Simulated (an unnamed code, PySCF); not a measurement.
What CCSD(T) cost for C4H9ClSi

C4H9ClSi (SMILES [SiH3]C1CC(Cl)C1) has 15 atoms, and is taken here as neutral and with spin multiplicity 1. A run at the CCSD(T)/def2-SVP level (137 basis functions) needed 11 s in the unnamed code, on 2 threads of an Intel Xeon 6975P-C (Granite Rapids).

Neighbour distances include: C–Cl 1.78 Å, Si–C 1.90 Å, C–C 1.53 to 1.54 Å, Si–H 1.46 Å. TDDFT calculations with polarisability, run with PySCF 2.14.0 (with in-house routines). Settings: density fitting. Each one ran with 1 thread of an Arm Neoverse V2.

Method  Basis                         Lowest singlet excitation (eV)  HOMO–LUMO gap (eV)  Notes
OLYP    pcSseg-0 (80 functions)       6.80                            6.58                1 singlet and 2 triplets; Tamm–Dancoff
PBE     ANO-RCC-VDZP (137 functions)  6.11                            6.04                1 singlet; Tamm–Dancoff
PBE0    def2-SVPD (203 functions)     7.03                            8.26                6 singlets and 2 triplets

No ratio to PBE/ANO-RCC-VDZP is drawn for PBE0/def2-SVPD, since the runs differ in settings.

Another geometry was used too. Neighbour distances include: C–Cl 1.80 Å, Si–C 1.90 Å, C–C 1.54 to 1.56 Å, Si–H 1.51 Å. Single points, computed with the unnamed code. Hardware for each run: 2 threads of an Intel Xeon 6975P-C (Granite Rapids).

Method   Basis                       Energy (hartree)  Correlation energy (hartree)  Wall time  Notes
MP2      def2-TZVPP (334 functions)  −906.18592        −0.99758                      8.7 s      14 frozen orbitals
CCSD(T)  def2-SVP (137 functions)    −905.65728        −0.89854                      11 s       14 frozen orbitals

No ratio is drawn from the two times, since the runs differ in settings.

Neighbour distances include: C–Cl 1.78 Å, Si–C 1.90 Å, C–C 1.53 to 1.54 Å, Si–H 1.46 Å. Single point, run with the unnamed code. Settings: def2-SVP (137 functions); no search from other starts. r²SCAN-D4 took 1.6 s on 2 threads of an Intel Xeon 6975P-C (Granite Rapids). Result: energy −906.99450 hartree, HOMO–LUMO gap 6.90 eV.

The CCSD(T)/def2-SVP run was launched with:
    dft run input.yaml --threads 2 --pin off --max-ram 5220MiB --events-out events.jsonl --progress --plain --runs-dir runs

Each time is the wall time of a single run on a host shared with other jobs, which makes it rough. The unnamed code was a development build of December 2026, and later builds may differ in speed. Unless noted, its times include a search for a lower state from other starts. Results belong to these settings; their convergence is not shown here.
